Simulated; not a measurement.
# The cost of calculations on C3H9F3GaN

C3H9F3GaN has 17 atoms, and is taken here as neutral and with spin multiplicity 1. A run at the CCSD(T)/def2-SVP level (159 basis functions) took 78 s, on 8 threads of an Arm Neoverse V1. Every run below took under five minutes.

Neighbour distances: Ga–F 1.76 Å, Ga–N 2.04 Å, C–N 1.47 Å, C–H 1.10 Å. Single points, run with an electronic-structure code.

| Method | Basis | Energy (hartree) | Dipole (D) | Wall time | Hardware | Notes |
| --- | --- | --- | --- | --- | --- | --- |
| LDA | def2-TZVPP | −2392.73663 | 6.24 | 5.8 s | 1 × NVIDIA H100 + 4 threads, AMD EPYC 7R13 (Zen 3) | also forces |
| PBE-D4 | def2-TZVPP | −2398.44035 | 6.17 | 4.2 s | 1 × NVIDIA H100 + 4 threads, AMD EPYC 7R13 (Zen 3) | also forces |
| B97M-V | def2-TZVPP | −2398.75752 | 6.16 | 5.5 s | 1 × NVIDIA H100 + 4 threads, AMD EPYC 7R13 (Zen 3) | also forces |
| r²SCAN-D4 | def2-TZVPP | −2399.01423 | 6.27 | 3.9 s | 1 × NVIDIA H100 + 4 threads, AMD EPYC 7R13 (Zen 3) | also forces |
| B3LYP-D4 | def2-TZVPP | −2399.32361 | 6.31 | 3.2 s | 1 × NVIDIA H100 + 4 threads, AMD EPYC 7R13 (Zen 3) | also forces |
| PBE0-D4 | def2-TZVPP | −2398.50363 | 6.32 | 3.4 s | 1 × NVIDIA H100 + 4 threads, AMD EPYC 7R13 (Zen 3) | also forces |
| ωB97M-V | def2-TZVPP | −2398.97956 | 6.30 | 5.2 s | 1 × NVIDIA H100 + 4 threads, AMD EPYC 7R13 (Zen 3) | also forces |
| PBE-QIDH | def2-TZVPP | −2398.11055 | – | 4.7 s | 1 × NVIDIA H100 + 4 threads, AMD EPYC 7R13 (Zen 3) |  |
| MP2 | def2-TZVPP | −2396.96590 | – | 3.3 s | 1 × NVIDIA H100 + 4 threads, AMD EPYC 7R13 (Zen 3) |  |
| CCSD(T) | def2-SVP (159 functions) | −2395.87771 | – | 78 s | 8 threads, Arm Neoverse V1 |  |
| CCSD(T) | def2-TZVPP | −2397.05897 | – | 24 s | 1 × NVIDIA H100 + 4 threads, AMD EPYC 7R13 (Zen 3) |  |

No ratio to PBE-D4/def2-TZVPP is drawn for the higher levels, because of different hardware or settings or a GPU on a shared host.

Another geometry was used too. Neighbour distances: Ga–F 1.78 Å, Ga–N 2.07 Å, C–N 1.48 Å, C–H 1.11 Å. Single points, run with an electronic-structure code. Settings: def2-TZVP (319 functions); no search from other starts; started from an earlier run. Hardware for each run: 4 threads of an AMD EPYC.

| Method | Energy (hartree) | Correlation energy (hartree) | HOMO–LUMO gap (eV) | Dipole (D) | Wall time | Notes |
| --- | --- | --- | --- | --- | --- | --- |
| PBE-D4 | −2398.43751 | – | 6.40 | 6.17 | 21 s | also forces |
| RPA@PBE | −2397.76245 | −2.65557 | – | – | 34 s | 16 frozen orbitals |

No ratio is drawn from the two times, since the runs differ in settings.

The CCSD(T)/def2-SVP run was launched with `dft run input.yaml --threads 8 --pin off --max-ram 18432MiB --backend cpu --events-out ev --progress --plain --runs-dir out`.

Times are wall-clock times, each measured once on a host shared with other jobs, which makes it rough. Other jobs may have used the GPU too. The times of the program are those of a development build of December 2026. Unless noted, its times include a search for a lower state from other starts. The results hold for the settings shown, and need not be converged.
